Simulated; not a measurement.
# How long does r²SCAN take for AlSi2NH8O2?

AlSi2NH8O2 has 14 atoms, and is taken here as neutral and with spin multiplicity 1. A run at the r²SCAN-D4/def2-SVP level (136 basis functions) took 3.9 s, on 2 threads of an Arm Neoverse V1. Every run below took under ten seconds.

Neighbour distances include: Si–O 1.60 to 1.70 Å, Al–O 1.71 to 1.90 Å, Si–N 1.70 to 1.77 Å, Si–H 1.46 to 1.47 Å. Single points, run with an electronic-structure code. Each one ran with 2 threads of an Arm Neoverse V1.

| Method | Basis | Energy (hartree) | HOMO–LUMO gap (eV) | Wall time | Notes |
| --- | --- | --- | --- | --- | --- |
| r²SCAN-D4 | def2-SVP (136 functions) | −1031.01988 | 5.42 | 3.9 s | no search from other starts |
| HF | STO-3G (50 functions) | −1016.47936 | – | 0.32 s |  |

No ratio is drawn from the two times, since the runs differ in settings.

The r²SCAN-D4/def2-SVP run was launched with `dft run input.yaml --threads 2 --pin off --max-ram 6090MiB --events-out events.jsonl --progress --plain --runs-dir runs`.

Each time is the wall time of a single run on a shared host, where other jobs can slow it. The times of the program are those of a development build of December 2026. Unless noted, its times include a search for a lower state from other starts. Results belong to these settings; their convergence is not shown here.
